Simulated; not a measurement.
The cost of calculations on Al5S6

Al5S6 has 11 atoms, and is taken here with a charge of +1 and with spin multiplicity 1. A run at the RPA@PBE/def2-SVP level (198 basis functions) needed 6.5 s, on 4 threads of an AMD EPYC 7B13 (Zen 3), building on an earlier run.

Neighbour distances: Al–S 2.00 to 2.37 Å, Al–Al 2.76 to 2.80 Å. Single points, computed with an electronic-structure code. Settings: no search from other starts. Each run used 4 threads of an AMD EPYC 7B13 (Zen 3).

Method     Basis                      Energy (hartree)  Correlation energy (hartree)  HOMO–LUMO gap (eV)  Wall time  Notes
PBE-D4     def2-SVP (198 functions)   −3598.72959       –                             1.71                2.8 s      started from an earlier run
r²SCAN-D4  def2-TZVP (407 functions)  −3601.37294       –                             2.19                17 s       started from an earlier run
HF         6-31G (143 functions)      −3594.52483       –                             8.23                2.1 s
B3LYP-D4   6-31G (143 functions)      −3601.30178       –                             2.96                3.9 s
PBE0-D4    def2-SVP (198 functions)   −3599.03277       –                             3.40                4.8 s      started from an earlier run
ωB97M-V    cc-pVTZ (374 functions)    −3601.52544       –                             –                   27 s
MP2        def2-SVP (198 functions)   −3594.89354       −0.99467                      –                   4.4 s      55 frozen orbitals; started from an earlier run
RPA@PBE    def2-SVP (198 functions)   −3595.46696       −1.66901                      –                   6.5 s      55 frozen orbitals; started from an earlier run

With matching settings and hardware, B3LYP-D4/6-31G took about 1.8 times as long as HF/6-31G. No ratio to HF/6-31G is drawn for the other higher levels, since the runs differ in settings.

The RPA@PBE/def2-SVP run was launched with:
    dft run in.yaml --threads 4 --pin off --events-out ev --progress --plain --max-ram 6963MiB

Each time is the wall time of a single run on a host shared with other jobs, which makes it rough. The program was a development build of December 2026, and later builds may differ in speed. Results belong to these settings; their convergence is not shown here.
